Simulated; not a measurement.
# NaCd16Si15P32: results and run times by method

The system is a supercell of composition NaCd16Si15P32 with a charge of −1 per cell. A run at the HSE06 level (64 atoms, 1×1×1 shifted k mesh) finished in 32 s, on one NVIDIA GB300 GPU and 8 threads of an Arm Neoverse V2. Every run below took under a minute.

Cell: 64 atoms, edges of 11.289, 11.289 and 10.501 Å, angles of 90°, 20.91 Å³ per atom. Single point with forces, populations and analysis of states, run with an electronic-structure code. Settings: plane waves to 420 eV with PAW; a 1×1×1 shifted k mesh; no spin polarisation; symmetry off. HSE06 took 32 s on one NVIDIA GB300 GPU and 8 threads of an Arm Neoverse V2. Result: gap 1.75 eV, largest force 0.325 eV/Å.

Starting cell: 64 atoms, edges of 11.289, 11.289 and 10.501 Å, angles of 90°, 20.91 Å³ per atom. Its atoms' positions may differ from those above. Relaxation of the atoms, run with an electronic-structure code. Further output: populations. Settings: plane waves to 420 eV with PAW; a 1×1×1 shifted k mesh; no spin polarisation; symmetry off. PBEsol took 19 s on one NVIDIA GB300 GPU and 8 threads of an Arm Neoverse V2. Result: gap 1.10 eV.

The HSE06 run was launched with `dft run in.yaml --threads 8 --pin off --max-ram 118750MiB --runs-dir r --events-out ev --progress --plain --backend cuda --devices 0,`.

Each time is the wall time of a single run on a host shared with other jobs, which makes it rough. Other jobs may have used the GPU too. The program was a development build of December 2026, and later builds may differ in speed. Gaps lie between the cell's highest filled and lowest empty level on the k mesh. The results hold for the settings shown, and need not be converged.
